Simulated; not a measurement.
# The cost of calculations on CH8InNO3

CH8InNO3 (SMILES C[NH2+][In-]([OH])([OH])[OH]) has 14 atoms, and is taken here as neutral and with spin multiplicity 1. A run at the CCSD(T)/def2-SVP level (136 basis functions) finished in 41 s, on 4 threads of an Arm Neoverse V1. Every run below took under a minute.

Neighbour distances include: In–O 2.00 Å, In–N 2.29 Å, C–N 1.47 Å, O–H 0.96 Å. Single points, computed with an electronic-structure code. Settings: core potential. Hardware for each run: 4 threads of an Arm Neoverse V1.

| Method | Basis | Energy (hartree) | Correlation energy (hartree) | HOMO–LUMO gap (eV) | Dipole (D) | Wall time | Notes |
| --- | --- | --- | --- | --- | --- | --- | --- |
| BLYP-D4 | def2-TZVPP (317 functions) | −513.59612 | – | 4.30 | – | 4.0 s |  |
| revPBE-D4 | def2-TZVPP (317 functions) | −513.66960 | – | 4.43 | – | 3.4 s |  |
| B97M-V | def2-TZVPP (317 functions) | −513.62044 | – | 4.92 | – | 18 s |  |
| r²SCAN-D4 | def2-TZVPP (317 functions) | −513.60929 | – | 5.07 | 3.46 | 9.0 s | also forces |
| BHLYP-D4 | def2-TZVPP (317 functions) | −513.45730 | – | 9.32 | – | 7.0 s |  |
| HSE06-D4 | def2-TZVPP (317 functions) | −513.33298 | – | 6.18 | – | 7.0 s |  |
| PBE0-D4 | def2-TZVPP (317 functions) | −513.35058 | – | 6.96 | – | 6.5 s |  |
| B2PLYP | def2-TZVPP (317 functions) | −513.26384 | – | – | – | 13 s | 9 frozen orbitals |
| MP2 | def2-TZVPP (317 functions) | −512.42004 | −1.43229 | – | – | 9.0 s | 9 frozen orbitals |
| RPA@PBE | def2-TZVPP (317 functions) | −513.08458 | −2.18322 | – | – | 18 s | 9 frozen orbitals |
| CCSD(T) | def2-SVP (136 functions) | −511.63283 | −1.06081 | – | – | 41 s | 9 frozen orbitals |

On like hardware and at like settings, B2PLYP/def2-TZVPP took about 3.3 times as long as BLYP-D4/def2-TZVPP, MP2/def2-TZVPP about 2.3 times and RPA@PBE/def2-TZVPP about 4.6 times. No ratio to BLYP-D4/def2-TZVPP is drawn for r²SCAN-D4/def2-TZVPP or CCSD(T)/def2-SVP, since the runs differ in settings.

The CCSD(T)/def2-SVP run was launched with `dft run in.yaml --threads 4 --pin off --events-out ev --progress --plain --max-ram 11315MiB`.

Each time is the wall time of a single run on a host shared with other jobs, which makes it rough. The times of the program are those of a development build of December 2026. Unless noted, its times include a search for a lower state from other starts. Results belong to these settings; their convergence is not shown here.
